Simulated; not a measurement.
# What r²SCAN and CCSD(T) cost for C3H6AlF

C3H6AlF (SMILES [F][AlH][CH]1CC1) has 11 atoms, and is taken here as neutral and with spin multiplicity 1. A run at the CCSD(T)/def2-SVP level (104 basis functions) finished in 6.9 s, on 2 threads of an Intel Xeon at 2.7 GHz. Every run below took under ten seconds.

Neighbour distances include: Al–F 1.67 Å, Al–C 1.92 Å, C–C 1.48 to 1.52 Å, Al–H 1.58 Å. Single points, run with an electronic-structure code. Each run used 2 threads of an Intel Xeon at 2.7 GHz.
- MP2 (def2-TZVPP, 250 functions; 9 frozen orbitals): 6.3 s; energy −459.42695 hartree, correlation energy −0.83546 hartree
- CCSD(T) (def2-SVP, 104 functions; 9 frozen orbitals): 6.9 s; energy −458.97865 hartree, correlation energy −0.72650 hartree

No ratio is drawn from the two times, since the runs differ in settings.

Another geometry was used too. Neighbour distances include: Al–F 1.65 Å, Al–C 1.98 Å, C–C 1.48 to 1.52 Å, Al–H 1.53 Å. Single point, run with an electronic-structure code. Settings: def2-SVP (104 functions); no search from other starts. r²SCAN-D4 took 2.1 s on 2 threads of an Intel Xeon at 2.7 GHz. Result: energy −459.85236 hartree.

The CCSD(T)/def2-SVP run was launched with `dft run input.yaml --threads 2 --pin off --max-ram 4350MiB --events-out events.jsonl --progress --plain --runs-dir runs`.

Times are wall-clock times, each measured once on a host shared with other jobs, which makes it rough. The program was a development build of December 2026, and later builds may differ in speed. Unless noted, its times include a search for a lower state from other starts. The results hold for the settings shown, and need not be converged.
